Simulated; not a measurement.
# What PBE and B3LYP cost for CH2B2

CH2B2 (SMILES B#CB) has 5 atoms, and is taken here as neutral and with spin multiplicity 1. A run at the B3LYP-D4/def2-TZVPP level (121 basis functions) finished in 2.0 s, on 2 threads of an Intel Xeon at 2.5 GHz.

Neighbour distances: B–C 1.43 to 1.45 Å, B–H 1.20 to 1.21 Å. Single points, computed with an electronic-structure code. Settings: def2-TZVPP (121 functions). Hardware for each run: 2 threads of an Intel Xeon at 2.5 GHz.
- PBE-D4: 2.5 s; energy −88.66725 hartree
- r²SCAN-D4: 4.1 s; energy −88.73697 hartree
- B3LYP-D4: 2.0 s; energy −88.81708 hartree
- PBE0-D4: 2.1 s; energy −88.66900 hartree, HOMO–LUMO gap 2.27 eV
- ωB97M-V: 5.5 s; energy −88.75194 hartree

On like hardware and at like settings, r²SCAN-D4 took about 1.6 times as long as PBE-D4, and ωB97M-V about 2.2 times.

The B3LYP-D4 run was launched with `dft run in.yaml --threads 2 --pin off --events-out ev --progress --plain --max-ram 4352MiB`.

Times are wall-clock times, each measured once on a host shared with other jobs, which makes it rough. The times of the program are those of a development build of December 2026. Unless noted, its times include a search for a lower state from other starts. Results belong to these settings; their convergence is not shown here.
